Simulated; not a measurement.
# How long does PBE0 take for CH6BKSi?

CH6BKSi has 10 atoms, and is taken here as neutral and with spin multiplicity 3, which need not be its ground state. A run at the PBE0/def2-TZVPD level (207 basis functions) took 22 s, on 2 threads of an Arm Neoverse V2. Every run below took under a minute.

Neighbour distances include: K–Si 3.30 Å, K–C 2.93 Å, K–B 2.87 Å, Si–C 1.83 Å. Single point, computed with an electronic-structure code. Settings: def2-TZVPD (207 functions); unrestricted. PBE0 took 22 s on 2 threads of an Arm Neoverse V2. Result: energy −955.51193 hartree.

Neighbour distances include: K–Si 3.30 Å, K–C 2.93 Å, K–B 2.87 Å, Si–C 1.83 Å. Single point, run with an electronic-structure code. Settings: def2-SVP (100 functions); unrestricted; no search from other starts. r²SCAN-D4 took 4.8 s on 2 threads of an Arm Neoverse V2. Result: energy −955.54272 hartree.

The PBE0/def2-TZVPD run was launched with `dft run input.yaml --threads 2 --pin off --max-ram 4350MiB --events-out events.jsonl --progress --plain --runs-dir runs`.

Each time is the wall time of a single run on a shared host, where other jobs can slow it. The program was a development build of December 2026, and later builds may differ in speed. Unless noted, its times include a search for a lower state from other starts. Results belong to these settings; their convergence is not shown here.
